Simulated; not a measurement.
# How long does HSE06 take for LaZn3P3?

The system is a crystal of composition LaZn3P3. A run at the HSE06 level (14 atoms, 6×6×2 k mesh) took 4.8 min, on one NVIDIA H100 GPU and 2 threads of an AMD EPYC 7R13 (Zen 3). Every run below took under ten minutes.

Cell: 14 atoms, space group P6_3/mmc, edges of 4.048, 4.048 and 20.193 Å, angles of 90°, 90° and 120°, 20.47 Å³ per atom. Single points with forces, stress and bands on a path, computed with an electronic-structure code. Settings: no spin polarisation.
- PBE (plane waves to 420 eV with PAW; 12×12×2 mesh): 15 s on 8 threads of an Arm Neoverse V2; gap 0.20 eV, pressure 1.1 GPa, largest force 0.099 eV/Å
- r²SCAN (plane waves to 500 eV with PAW; 12×12×2 mesh): 22 s on 8 threads of an Arm Neoverse V2; gap 0.37 eV, pressure 0.0 GPa, largest force 0.006 eV/Å
- HSE06 (plane waves to 420 eV with PAW; 6×6×2 mesh; also fields on a grid): 4.8 min on one NVIDIA H100 GPU and 2 threads of an AMD EPYC 7R13 (Zen 3); gap 0.63 eV, pressure 0.9 GPa, largest force 0.189 eV/Å
- PBE0 (plane waves to 420 eV with PAW; 6×6×2 mesh): 5.4 min on 8 threads of an Arm Neoverse V2; gap 1.27 eV, pressure 0.7 GPa, largest force 0.185 eV/Å

No ratio to PBE is drawn for r²SCAN, HSE06 or PBE0, since the runs differ in hardware or settings.

Starting cell: 14 atoms, space group P6_3/mmc, edges of 4.075, 4.075 and 20.235 Å, angles of 90°, 90° and 120°, 20.79 Å³ per atom. Relaxations of cell and atoms, run with an electronic-structure code. Further output: fields on a grid. Settings: a 6×6×2 k mesh; no spin polarisation. Hardware for each run: 8 threads of an Arm Neoverse V2.
- PBEsol (plane waves to 420 eV with PAW): 16 s; relaxed volume 19.84 Å³/atom, gap 0.08 eV
- r²SCAN (plane waves to 500 eV with PAW): 35 s; relaxed volume 20.47 Å³/atom, gap 0.37 eV

No ratio is drawn from the two times, since the runs differ in settings.

The r²SCAN (relaxation) run was launched with `dft run input.yaml --threads 8 --pin off --max-ram 20275MiB --backend cpu --events-out ev --progress --plain --runs-dir out`.

Times are wall-clock times, each measured once on a shared host, where other jobs can slow it. Other jobs may have used the GPU too. The program was a development build of December 2026, and later builds may differ in speed. Gaps are read on the k mesh, which can miss the band edges. The results hold for the settings shown, and need not be converged.
